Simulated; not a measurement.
C2HBNaO at 2 levels of theory: results, times and hardware

C2HBNaO (SMILES C#[C][Na-][B]=O) has 6 atoms, and is taken here with a charge of −1 and with spin multiplicity 3, which need not be its ground state. A run at the PBE0/def2-TZVPD level (195 basis functions) finished in 1.7 min, on 2 threads of an Arm Neoverse V1. Every run below took under five minutes.

Neighbour distances include: Na–C 2.34 Å, Na–B 2.57 Å, B–O 1.23 Å, C–C 1.24 Å. Single point, run with an electronic-structure code. Settings: def2-TZVPD (195 functions); unrestricted. PBE0 took 1.7 min on 2 threads of an Arm Neoverse V1. Result: energy −338.81010 hartree.

Another geometry was used too. Neighbour distances include: Na–C 2.30 Å, Na–B 2.31 Å, B–O 1.21 Å, C–C 1.21 Å. Single point, computed with an electronic-structure code. Settings: def2-SVPD (109 functions); unrestricted; no search from other starts. r²SCAN-D4 took 67 s on 2 threads of an Arm Neoverse V1. Result: energy −338.73883 hartree.

The PBE0/def2-TZVPD run was launched with:
    dft run input.yaml --threads 2 --pin off --max-ram 4350MiB --events-out events.jsonl --progress --plain --runs-dir runs

Times are wall-clock times, each measured once on a shared host, where other jobs can slow it. The times of the program are those of a development build of December 2026. Unless noted, its times include a search for a lower state from other starts. The results hold for the settings shown, and need not be converged.
